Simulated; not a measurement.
# What r²SCAN and CCSD(T) cost for C4H4N4

C4H4N4 (SMILES Cn1cnc(C#N)n1) has 12 atoms, and is taken here as neutral and with spin multiplicity 1. A run at the CCSD(T)/def2-SVP level (132 basis functions) finished in 21 s, on 4 threads of an Arm Neoverse V2.

Neighbour distances: N–N 1.34 Å, C–N 1.16 to 1.45 Å, C–C 1.43 Å, C–H 1.09 to 1.10 Å. Single points, computed with an electronic-structure code. Each one ran with 4 threads of an Arm Neoverse V2.

| Method | Basis | Energy (hartree) | Correlation energy (hartree) | Wall time | Notes |
| --- | --- | --- | --- | --- | --- |
| MP2 | def2-TZVPP (304 functions) | −373.11411 | −1.41478 | 6.6 s | 8 frozen orbitals |
| CCSD(T) | def2-SVP (132 functions) | −372.51348 | −1.23750 | 21 s | 8 frozen orbitals |

No cost ratio is given, since the runs differ in settings.

Another geometry was used too. Neighbour distances: N–N 1.33 Å, C–N 1.14 to 1.43 Å, C–C 1.41 Å, C–H 1.07 to 1.09 Å. Single point, run with an electronic-structure code. Settings: def2-SVP (132 functions); no search from other starts. r²SCAN-D4 took 1.7 s on 4 threads of an Arm Neoverse V2. Result: energy −373.31819 hartree.

The CCSD(T)/def2-SVP run was launched with `dft run input.yaml --threads 4 --pin off --max-ram 7830MiB --events-out events.jsonl --progress --plain --runs-dir runs`.

Each time is the wall time of a single run on a host shared with other jobs, which makes it rough. The times of the program are those of a development build of December 2026. Unless noted, its times include a search for a lower state from other starts. The results hold for the settings shown, and need not be converged.
